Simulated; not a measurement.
What HF and r²SCAN cost for C2H6FGe

C2H6FGe has 10 atoms, and is taken here with a charge of +1 and with spin multiplicity 1. A run at the r²SCAN-D4/def2-SVP level (104 basis functions) finished in 3.3 s, on 2 threads of an Intel Xeon at 2.5 GHz (Skylake/Cascade Lake).

Neighbour distances: Ge–C 1.99 Å, C–C 1.55 Å, F–H 0.95 Å, C–H 1.09 to 1.10 Å. No bond of normal length joins C2H5Ge and HF, which come within 2.38 Å. Single points, computed with an electronic-structure code. Each run used 2 threads of an Intel Xeon at 2.5 GHz (Skylake/Cascade Lake).

Method     Basis                     Energy (hartree)  Wall time  Notes
r²SCAN-D4  def2-SVP (104 functions)  −2255.86525       3.3 s      no search from other starts
HF         STO-3G (39 functions)     −2227.85848       0.64 s

No ratio is drawn from the two times, since the runs differ in settings.

The r²SCAN-D4/def2-SVP run was launched with:
    dft run input.yaml --threads 2 --pin off --max-ram 4350MiB --events-out events.jsonl --progress --plain --runs-dir runs

Each time is the wall time of a single run on a host shared with other jobs, which makes it rough. The times of the program are those of a development build of December 2026. Unless noted, its times include a search for a lower state from other starts. The results hold for the settings shown, and need not be converged.
